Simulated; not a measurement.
# CH2B2 at 6 levels of theory: results, times and hardware

CH2B2 has 5 atoms, and is taken here as neutral and with spin multiplicity 1. A run at the CCSD(T)/def2-TZVPP level (121 basis functions) took 11 s, on 2 threads of an Intel Xeon at 2.5 GHz.

Neighbour distances: B–C 1.39 Å, B–B 1.74 Å, C–H 1.09 Å. Single points, computed with an electronic-structure code. Settings: def2-TZVPP (121 functions). Each one ran with 2 threads of an Intel Xeon at 2.5 GHz.
- PBE-D4: 2.3 s; energy −88.67170 hartree
- r²SCAN-D4: 3.3 s; energy −88.74383 hartree
- B3LYP-D4: 1.8 s; energy −88.82989 hartree
- PBE0-D4: 1.9 s; energy −88.68487 hartree, HOMO–LUMO gap 2.57 eV
- ωB97M-V: 4.6 s; energy −88.77129 hartree
- CCSD(T) (3 frozen orbitals): 11 s; energy −88.59046 hartree, correlation energy −0.36582 hartree

At the same numerical settings on the same kind of machine, r²SCAN-D4 took about 1.5 times as long as PBE-D4, ωB97M-V about 2.0 times and CCSD(T) about 4.6 times.

The CCSD(T) run was launched with `dft run in.yaml --threads 2 --pin off --events-out ev --progress --plain --max-ram 4352MiB`.

Times are wall-clock times, each measured once on a shared host, where other jobs can slow it. The program was a development build of December 2026, and later builds may differ in speed. Unless noted, its times include a search for a lower state from other starts. Results belong to these settings; their convergence is not shown here.
